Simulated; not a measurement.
# How long does PBE0 take for C3H12AlSb?

C3H12AlSb has 17 atoms, and is taken here as neutral and with spin multiplicity 3, which need not be its ground state. A run at the PBE0-D4/def2-TZVP level (252 basis functions) took 52 s, on 2 threads of an AMD EPYC 7R13 (Zen 3). Every run below took under five minutes.

Neighbour distances: Al–Sb 2.78 Å, C–Sb 2.16 Å, Al–H 1.60 Å, C–H 1.10 Å. Single points, computed with an electronic-structure code. Settings: def2-TZVP (252 functions); unrestricted; no search from other starts; core potential. Each run used 2 threads of an AMD EPYC 7R13 (Zen 3).

| Method | Energy (hartree) | Wall time | Notes |
| --- | --- | --- | --- |
| PBE-D4 | −603.75194 | 43 s | started from an earlier run |
| r²SCAN-D4 | −604.05486 | 65 s | started from an earlier run |
| PBE0-D4 | −603.80810 | 52 s |  |

No ratio to PBE-D4 is drawn for r²SCAN-D4 or PBE0-D4, because of different settings or a start from an earlier run.

The PBE0-D4 run was launched with `dft run in.yaml --threads 2 --pin off --events-out ev --progress --plain --max-ram 32768MiB --backend cpu`.

Times are wall-clock times, each measured once on a host shared with other jobs, which makes it rough. The program was a development build of December 2026, and later builds may differ in speed. The results hold for the settings shown, and need not be converged.
